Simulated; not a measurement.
# Timings for SiSbH3F: r²SCAN, CCSD(T) and more

SiSbH3F (SMILES [F][Sb-][SiH3]) has 6 atoms, and is taken here with a charge of −1 and with spin multiplicity 1. A run at the CCSD(T)/def2-SVPD level (103 basis functions) needed 38 s, on 1 thread of an AMD EPYC (Zen 3). Every run below took under a minute.

Neighbour distances: Si–Sb 2.56 Å, Sb–F 2.07 Å, Si–H 1.51 Å. Single points, run with an electronic-structure code. Settings: core potential. Each run used 1 thread of an AMD EPYC (Zen 3).

| Method | Basis | Energy (hartree) | Correlation energy (hartree) | HOMO–LUMO gap (eV) | Wall time | Notes |
| --- | --- | --- | --- | --- | --- | --- |
| PBE0 | def2-TZVPD (166 functions) | −631.30268 | – | 3.06 | 17 s | also forces |
| MP2 | def2-TZVPPD (195 functions) | −630.22217 | −0.74118 | – | 18 s | 10 frozen orbitals |
| CCSD(T) | def2-SVPD (103 functions) | −629.73985 | −0.48820 | – | 38 s | 10 frozen orbitals |

No ratio to PBE0/def2-TZVPD is drawn for MP2/def2-TZVPPD or CCSD(T)/def2-SVPD, since the runs differ in settings.

Another geometry was used too. Neighbour distances: Si–Sb 2.44 Å, Sb–F 2.17 Å, Si–H 1.48 Å. Single point, computed with an electronic-structure code. Settings: def2-SVPD (103 functions); no search from other starts; core potential. r²SCAN-D4 took 6.9 s on 1 thread of an AMD EPYC (Zen 3). Result: energy −631.30895 hartree, HOMO–LUMO gap 1.67 eV.

The highest filled level lies above zero in at least one run, where the extra charge is then held only by the finite basis.

The CCSD(T)/def2-SVPD run was launched with `dft run input.yaml --threads 1 --pin off --max-ram 2610MiB --events-out events.jsonl --progress --plain --runs-dir runs`.

Each time is the wall time of a single run on a host shared with other jobs, which makes it rough. The times of the program are those of a development build of December 2026. Unless noted, its times include a search for a lower state from other starts. The results hold for the settings shown, and need not be converged.
